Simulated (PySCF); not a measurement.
# Timings for GdHO2: TPSS and M06-L

GdHO2 has 4 atoms, and is taken here as neutral and with spin multiplicity 1. A run at the M06-L level (66 basis functions) finished in 22 s in PySCF, on 2 threads of an Intel Xeon at 2.5 GHz (Skylake/Cascade Lake), building on an earlier run.

Neighbour distances: Gd–O 1.85 to 2.08 Å, O–H 0.96 Å. Single points with forces, computed with PySCF 2.14.0. Settings: Gd lcecp-1-SVP with ECP53, O def2-SVP, H def2-SVP (66 functions); density fitting; 7 f electrons in the core, outside the multiplicity; started from an earlier run. Hardware for each run: 2 threads of an Intel Xeon at 2.5 GHz (Skylake/Cascade Lake).
- M06-L: 22 s; energy −186.88551 hartree, HOMO–LUMO gap 3.19 eV, dipole 5.99 D
- TPSS: 25 s; energy −186.92664 hartree, HOMO–LUMO gap 2.48 eV, dipole 5.75 D

No cost ratio is given, because of a start from an earlier run.

The M06-L run was launched with `OMP_NUM_THREADS=2 python run.py`.

Each time is the wall time of a single run on a host shared with other jobs, which makes it rough. Results belong to these settings; their convergence is not shown here.
